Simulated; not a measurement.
# C5H6O3Si at 3 levels of theory: results, times and hardware

C5H6O3Si (SMILES O=CC[SiH]1C=CC(=O)O1) has 15 atoms, and is taken here as neutral and with spin multiplicity 1. A run at the CCSD(T)/def2-SVP level (160 basis functions) needed 60 s, on 4 threads of an Arm Neoverse V2.

Neighbour distances include: Si–O 1.71 Å, Si–C 1.87 to 1.89 Å, C–O 1.20 to 1.37 Å, C–C 1.34 to 1.51 Å. Single points, run with an electronic-structure code. Each run used 4 threads of an Arm Neoverse V2.
- MP2 (def2-TZVPP, 374 functions; 13 frozen orbitals): 14 s; energy −708.16487 hartree, correlation energy −1.58148 hartree
- CCSD(T) (def2-SVP, 160 functions; 13 frozen orbitals): 60 s; energy −707.35688 hartree, correlation energy −1.37233 hartree

No cost ratio is given, since the runs differ in settings.

Another geometry was used too. Neighbour distances include: Si–O 1.66 Å, Si–C 1.89 to 1.90 Å, C–O 1.20 to 1.35 Å, C–C 1.33 to 1.48 Å. Single point, computed with an electronic-structure code. Settings: def2-SVP (160 functions); no search from other starts. r²SCAN-D4 took 2.4 s on 4 threads of an Arm Neoverse V2. Result: energy −708.68465 hartree.

The CCSD(T)/def2-SVP run was launched with `dft run input.yaml --threads 4 --pin off --max-ram 7830MiB --events-out events.jsonl --progress --plain --runs-dir runs`.

Each time is the wall time of a single run on a shared host, where other jobs can slow it. The program was a development build of December 2026, and later builds may differ in speed. Unless noted, its times include a search for a lower state from other starts. Results belong to these settings; their convergence is not shown here.
